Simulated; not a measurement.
Timings for Ga16BiAs15: PBEsol and HSE06

The system is a periodic cell of composition Ga16BiAs15. A run at the HSE06 level (64 atoms, 1×1×1 k mesh) took 36 s, on one NVIDIA GB200 GPU and 8 threads of an Arm Neoverse V2. Every run below took under a minute.

Cell: 64 atoms, edges of 11.399 Å, angles of 90°, 23.14 Å³ per atom. Single point with forces, populations and analysis of states, computed with an electronic-structure code. Settings: plane waves to 420 eV with PAW; a 1×1×1 k mesh; no spin polarisation. HSE06 took 36 s on one NVIDIA GB200 GPU and 8 threads of an Arm Neoverse V2. Result: gap 1.07 eV, largest force 0.150 eV/Å.

Starting cell: 64 atoms, space group P1, edges of 11.401 Å, angles of 90°, 23.16 Å³ per atom. Relaxation of the atoms and part of the cell, run with an electronic-structure code. Further output: populations. Settings: plane waves to 420 eV with PAW; a 1×1×1 shifted k mesh; no spin polarisation; symmetry off. PBEsol took 5.2 s on one NVIDIA GB200 GPU and 8 threads of an Arm Neoverse V2. Result: relaxed volume 23.14 Å³/atom, gap 1.07 eV.

The HSE06 run was launched with:
    dft run in.yaml --threads 8 --pin off --max-ram 118750MiB --runs-dir r --events-out ev --progress --plain --backend cuda --devices 0, --max-vram 170GiB

Each time is the wall time of a single run on a shared host, where other jobs can slow it. Other jobs may have used the GPU too. The program was a development build of December 2026, and later builds may differ in speed. Gaps are read on the k mesh, which can miss the band edges. The results hold for the settings shown, and need not be converged.
